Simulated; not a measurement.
# How long does CCSD(T) take for PS2?

PS2 has 3 atoms, and is taken here as neutral and with spin multiplicity 4, which need not be its ground state. A run at the CCSD(T)/def2-QZVPP level (210 basis functions) took 4.7 min, on 4 threads of an Arm Neoverse V1. Every run below took under five minutes.

Neighbour distances: P–S 1.91 Å. Single points, computed with an electronic-structure code.

| Method | Basis | Energy (hartree) | Correlation energy (hartree) | Wall time | Hardware | Notes |
| --- | --- | --- | --- | --- | --- | --- |
| PBE | cc-pVDZ (54 functions) | −1137.15607 | – | 17 s | 1 thread, Arm Neoverse V1 | unrestricted |
| revPBE | cc-pVDZ (54 functions) | −1137.44426 | – | 17 s | 1 thread, Arm Neoverse V1 | unrestricted |
| r²SCAN | cc-pVDZ (54 functions) | −1137.57436 | – | 20 s | 1 thread, Arm Neoverse V1 | unrestricted |
| HF | cc-pVDZ (54 functions) | −1135.73226 | – | 2.6 s | 1 thread, Arm Neoverse V1 | unrestricted |
| B3LYP | cc-pVDZ (54 functions) | −1137.69329 | – | 8.5 s | 1 thread, Arm Neoverse V1 | unrestricted |
| PBE0 | cc-pVDZ (54 functions) | −1137.24362 | – | 5.5 s | 1 thread, Arm Neoverse V1 | unrestricted |
| ωB97M-V | cc-pVDZ (54 functions) | −1137.57733 | – | 22 s | 1 thread, Arm Neoverse V1 | unrestricted |
| B2PLYP | cc-pVDZ (54 functions) | −1137.23517 | – | 6.5 s | 1 thread, Arm Neoverse V1 | 15 frozen orbitals; unrestricted |
| MP2 | cc-pVDZ (54 functions) | −1136.05701 | −0.33865 | 7.5 s | 1 thread, Arm Neoverse V1 | 15 frozen orbitals; restricted open-shell; also forces |
| RPA@PBE | cc-pVDZ (54 functions) | −1136.26300 | −0.56799 | 24 s | 1 thread, Arm Neoverse V1 | 15 frozen orbitals; unrestricted |
| BCCD | cc-pVDZ (54 functions) | −1136.09228 | −0.36002 | 14 s | 1 thread, Arm Neoverse V1 | 15 frozen orbitals; unrestricted |
| CCSD(T) | cc-pVDZ (54 functions) | −1136.10783 | −0.37557 | 14 s | 1 thread, Arm Neoverse V1 | 15 frozen orbitals; unrestricted |
| CCSD(T) | def2-TZVPP (126 functions) | −1136.27026 | −0.50140 | 12 s | 1 × NVIDIA H100 + 2 threads, AMD EPYC 7R13 (Zen 3) | 15 frozen orbitals; unrestricted |
| CCSD(T) | def2-QZVPP (210 functions) | −1136.34235 | −0.54068 | 4.7 min | 4 threads, Arm Neoverse V1 | 15 frozen orbitals; unrestricted |
| CCSDT(Q) | cc-pVDZ (54 functions) | −1136.11091 | −0.37864 | 71 s | 1 thread, Arm Neoverse V1 | 15 frozen orbitals; unrestricted |

No ratio to PBE/cc-pVDZ is drawn for the higher levels, because of different hardware or settings or searches for a lower state. CCSDT(Q)/cc-pVDZ lies 3.08 millihartree below CCSD(T)/cc-pVDZ.

Another geometry was used too. Neighbour distances: P–S 2.02 Å. Single points, computed with an electronic-structure code. Settings: cc-pVDZ (54 functions). Hardware for each run: 1 thread of an Arm Neoverse V1.

| Method | Energy (hartree) | Wall time | Notes |
| --- | --- | --- | --- |
| PBE | −1137.18322 | 9.5 s | unrestricted |
| SC-NEVPT2(3,9) | −1136.07555 | 13 s | frozen core; restricted open-shell; also forces |

No ratio is drawn from the two times, since the runs differ in settings.

The CCSD(T)/def2-QZVPP run was launched with `dft run in.yaml --threads 4 --pin off --events-out ev --progress --plain --max-ram 9574MiB`.

Times are wall-clock times, each measured once on a shared host, where other jobs can slow it. Other jobs may have used the GPU too. The times of the program are those of a development build of December 2026. Unless noted, its times include a search for a lower state from other starts. Results belong to these settings; their convergence is not shown here.
